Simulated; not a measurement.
How long does r²SCAN take for CH5B2?

CH5B2 (SMILES B1[BH2-]C1) has 8 atoms, and is taken here with a charge of −1 and with spin multiplicity 1. A run at the r²SCAN-D4/def2-SVPD level (100 basis functions) finished in 1.1 s, on 2 threads of an Arm Neoverse V1. Every run below took under ten seconds.

Neighbour distances: B–C 1.52 to 1.76 Å, B–B 1.59 Å, C–H 1.09 to 1.11 Å, B–H 1.21 to 1.23 Å. Single points, run with an electronic-structure code. Each one ran with 2 threads of an Arm Neoverse V1.

Method     Basis                      Energy (hartree)  Wall time  Notes
r²SCAN-D4  def2-SVPD (100 functions)  −90.63550         1.1 s      no search from other starts
HF         STO-3G (20 functions)      −88.83565         0.08 s

No cost ratio is given, since the runs differ in settings.

The r²SCAN-D4/def2-SVPD run was launched with:
    dft run input.yaml --threads 2 --pin off --max-ram 4350MiB --events-out events.jsonl --progress --plain --runs-dir runs

Each time is the wall time of a single run on a shared host, where other jobs can slow it. The times of the program are those of a development build of December 2026. Unless noted, its times include a search for a lower state from other starts. Results belong to these settings; their convergence is not shown here.
